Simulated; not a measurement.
# How long does CCSD(T) take for CH2FGeN?

CH2FGeN has 6 atoms, and is taken here as neutral and with spin multiplicity 1. A run at the CCSD(T)/def2-TZVPP level (169 basis functions) finished in 54 s, on 2 threads of an Arm Neoverse V2. Every run below took under a minute.

Neighbour distances: Ge–F 1.76 Å, C–N 1.16 Å, Ge–H 1.59 Å, C–H 1.07 Å. No bond of normal length joins GeHF and CHN, which come within 2.60 Å. Single points, computed with an electronic-structure code. Each run used 2 threads of an Arm Neoverse V2.

| Method | Basis | Energy (hartree) | Correlation energy (hartree) | HOMO–LUMO gap (eV) | Dipole (D) | Wall time | Notes |
| --- | --- | --- | --- | --- | --- | --- | --- |
| BLYP-D4 | def2-TZVPP (169 functions) | −2271.00827 | – | 3.11 | – | 1.6 s |  |
| revPBE-D4 | def2-TZVPP (169 functions) | −2270.75698 | – | 3.14 | – | 1.5 s |  |
| B97M-V | def2-TZVPP (169 functions) | −2270.52449 | – | 3.57 | – | 7.0 s |  |
| r²SCAN-D4 | def2-TZVPP (169 functions) | −2270.85384 | – | 3.48 | 3.59 | 3.5 s | also forces |
| HSE06-D4 | def2-TZVPP (169 functions) | −2270.48010 | – | 4.27 | – | 2.2 s |  |
| PBE0-D4 | def2-TZVPP (169 functions) | −2270.48854 | – | 5.04 | – | 1.9 s |  |
| r²SCAN0-D4 | def2-TZVPP (169 functions) | −2270.80083 | – | 5.29 | – | 3.7 s |  |
| PBE-QIDH | def2-TZVPP (169 functions) | −2270.12657 | – | – | – | 4.1 s | 12 frozen orbitals |
| MP2 | def2-QZVPP (320 functions) | −2269.54405 | −1.14874 | – | – | 13 s | 12 frozen orbitals |
| RPA@PBE | def2-TZVPP (169 functions) | −2269.56693 | −1.28749 | – | – | 3.2 s | 12 frozen orbitals |
| CCSD(T) | def2-TZVPP (169 functions) | −2269.22387 | −0.87984 | – | – | 54 s | 12 frozen orbitals |

With matching settings and hardware, PBE-QIDH/def2-TZVPP took about 2.5 times as long as BLYP-D4/def2-TZVPP, RPA@PBE/def2-TZVPP about 1.9 times and CCSD(T)/def2-TZVPP about 33 times. No ratio to BLYP-D4/def2-TZVPP is drawn for r²SCAN-D4/def2-TZVPP or MP2/def2-QZVPP, since the runs differ in settings.

The CCSD(T)/def2-TZVPP run was launched with `dft run in.yaml --threads 2 --pin off --events-out ev --progress --plain --max-ram 4352MiB`.

Times are wall-clock times, each measured once on a shared host, where other jobs can slow it. The program was a development build of December 2026, and later builds may differ in speed. Unless noted, its times include a search for a lower state from other starts. Results belong to these settings; their convergence is not shown here.
